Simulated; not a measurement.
# What PBE and CCSDT(Q) cost for TiSiH3

TiSiH3 has 5 atoms, and is taken here with a charge of +1 and with spin multiplicity 5, which need not be its ground state. A run at the CCSDT(Q)/def2-TZVPP level (148 basis functions) took 2.9 min, on one NVIDIA H100 GPU and 2 threads of an AMD EPYC 7R13 (Zen 3). Every run below took under five minutes.

Neighbour distances: Ti–Si 2.63 Å, Si–H 1.50 Å. Single points, computed with an electronic-structure code. Settings: def2-TZVPP (148 functions); unrestricted.

| Method | Energy (hartree) | Correlation energy (hartree) | Wall time | Hardware | Notes |
| --- | --- | --- | --- | --- | --- |
| PBE | −1139.98111 | – | 23 s | 1 × NVIDIA H100 + 2 threads, AMD EPYC 7R13 (Zen 3) |  |
| r²SCAN | −1140.31401 | – | 56 s | 1 × NVIDIA H100 + 2 threads, AMD EPYC 7R13 (Zen 3) |  |
| HF | −1138.81517 | – | 73 s | 1 thread, AMD EPYC 7R13 (Zen 3) |  |
| B3LYP | −1140.40733 | – | 27 s | 1 × NVIDIA H100 + 2 threads, AMD EPYC 7R13 (Zen 3) |  |
| PBE0 | −1140.04731 | – | 32 s | 1 × NVIDIA H100 + 2 threads, AMD EPYC 7R13 (Zen 3) |  |
| ωB97M-V | −1140.27487 | – | 21 s | 1 × NVIDIA H100 + 2 threads, AMD EPYC 7R13 (Zen 3) |  |
| PBE-QIDH | −1139.74768 | – | 23 s | 1 × NVIDIA H100 + 2 threads, AMD EPYC 7R13 (Zen 3) | 14 frozen orbitals |
| RPA@PBE | −1139.14711 | −0.37440 | 16 s | 1 × NVIDIA H100 + 2 threads, AMD EPYC 7R13 (Zen 3) | 14 frozen orbitals |
| CCSD(T) | −1139.00097 | −0.18579 | 44 s | 1 × NVIDIA H100 + 2 threads, AMD EPYC 7R13 (Zen 3) | 14 frozen orbitals |
| CCSDT(Q) | −1139.00239 | −0.18720 | 2.9 min | 1 × NVIDIA H100 + 2 threads, AMD EPYC 7R13 (Zen 3) | 14 frozen orbitals |

No ratio to PBE is drawn for the higher levels, because of searches for a lower state. CCSDT(Q) lies 1.42 millihartree below CCSD(T).

Another geometry was used too. Neighbour distances: Ti–Si 2.61 Å, Si–H 1.49 Å. Single points, run with an electronic-structure code. Settings: def2-SVP (64 functions); unrestricted. Hardware for each run: 1 thread of an Intel Xeon 6975P-C (Granite Rapids).

| Method | Energy (hartree) | Correlation energy (hartree) | Wall time | Notes |
| --- | --- | --- | --- | --- |
| PBE | −1139.76863 | – | 25 s |  |
| MP2 | −1138.71849 | −0.11338 | 0.75 s | 14 frozen orbitals; no search from other starts |

No cost ratio is given, since the runs differ in settings.

The CCSDT(Q)/def2-TZVPP run was launched with `dft run in.yaml --threads 2 --pin off --events-out ev --progress --plain --max-ram 24576MiB --backend cuda --devices 0, --max-vram 18GiB`.

Each time is the wall time of a single run on a shared host, where other jobs can slow it. Other jobs may have used the GPU too. The program was a development build of December 2026, and later builds may differ in speed. Unless noted, its times include a search for a lower state from other starts. Results belong to these settings; their convergence is not shown here.
